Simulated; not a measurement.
# How long does PBE0 take for Zn4H14Se4?

Zn4H14Se4 has 22 atoms, and is taken here with a charge of +1 and with spin multiplicity 2. A run at the PBE0-D4/def2-TZVP level (468 basis functions) took 15 s, on one NVIDIA H100 GPU and 2 threads of an AMD EPYC 7R13 (Zen 3). Every run below took under a minute.

Neighbour distances: Zn–Se 2.58 to 2.60 Å, Se–H 1.47 to 1.48 Å, Zn–H 1.55 to 1.59 Å. No bond of normal length joins Zn3H7Se and ZnH7Se3, which come within 2.62 Å. Single points, computed with an electronic-structure code. Settings: def2-TZVP (468 functions); unrestricted; no search from other starts; density fitting. Hardware for each run: one NVIDIA H100 GPU and 2 threads of an AMD EPYC 7R13 (Zen 3).

| Method | Energy (hartree) | Wall time | Notes |
| --- | --- | --- | --- |
| PBE-D4 | −16729.35056 | 11 s | started from an earlier run |
| PBE0-D4 | −16729.72192 | 15 s |  |

No ratio is drawn from the two times, since the runs differ in settings.

The PBE0-D4 run was launched with `dft run in.yaml --threads 2 --pin off --events-out ev --progress --plain --max-ram 32768MiB --backend cuda --devices 0, --max-vram 18GiB`.

Each time is the wall time of a single run on a host shared with other jobs, which makes it rough. Other jobs may have used the GPU too. The times of the program are those of a development build of December 2026. Results belong to these settings; their convergence is not shown here.
